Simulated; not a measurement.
# KCo2P2: results and run times by method

The system is a crystal of composition KCo2P2. A relaxation of cell and atoms at the r²SCAN level (5 atoms, 14×14×14 k mesh) finished in 6.6 min, on 1 thread of an Arm Neoverse V2.

Starting cell: 5 atoms, space group I4/mmm, edges of 7.144 Å, angles of 150.2°, 150.2° and 42.6°, 17.96 Å³ per atom. Relaxations of cell and atoms, run with an electronic-structure code. Settings: a 14×14×14 k mesh; no spin polarisation.

| Method | Basis | Relaxed volume (Å³/atom) | Gap (eV) | Wall time | Hardware |
| --- | --- | --- | --- | --- | --- |
| PBE | PAW, 420 eV | 17.97 | none | 1.7 min | 1 thread, Intel Xeon Platinum 8175M (Skylake) |
| r²SCAN | PAW, 500 eV | 17.50 | none | 6.6 min | 1 thread, Arm Neoverse V2 |

No cost ratio is given, since the runs differ in hardware and settings.

The r²SCAN run was launched with `dft run input.yaml --threads 1 --pin off --max-ram 2560MiB --backend cpu --events-out ev --progress --plain --runs-dir out`.

Each time is the wall time of a single run on a host shared with other jobs, which makes it rough. The program was a development build of December 2026, and later builds may differ in speed. The results hold for the settings shown, and need not be converged.
